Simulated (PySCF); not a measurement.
C7H10O3 at 2 levels of theory: results, times and hardware

C7H10O3 (SMILES CC(=O)OC1CC2OC2C1) has 20 atoms, and is taken here as neutral and with spin multiplicity 1. A run at the PBE0/def2-SVP level (190 basis functions) took 15 s in PySCF, on 1 thread of an Arm Neoverse V1. Every run below took under a minute.

Neighbour distances: C–O 1.20 to 1.43 Å, C–C 1.46 to 1.54 Å, C–H 1.08 to 1.10 Å. NMR calculation with field gradients, computed with PySCF 2.14.0 (with in-house routines). Settings: 6-31G* (160 functions); density fitting. ωB97X-D took 34 s on 1 thread of an Arm Neoverse V1. Result: mean C shielding 136.8 ppm, mean H shielding 30.01 ppm, HOMO–LUMO gap 11.98 eV.

The geometry is the same as above. Single point, run with PySCF 2.14.0 (with in-house routines). Settings: def2-SVP (190 functions); density fitting. PBE0 took 15 s on 1 thread of an Arm Neoverse V1. Result: energy −497.49431 hartree, HOMO–LUMO gap 8.17 eV, dipole 3.19 D.

Each time is the wall time of a single run on a shared host, where other jobs can slow it. Results belong to these settings; their convergence is not shown here.
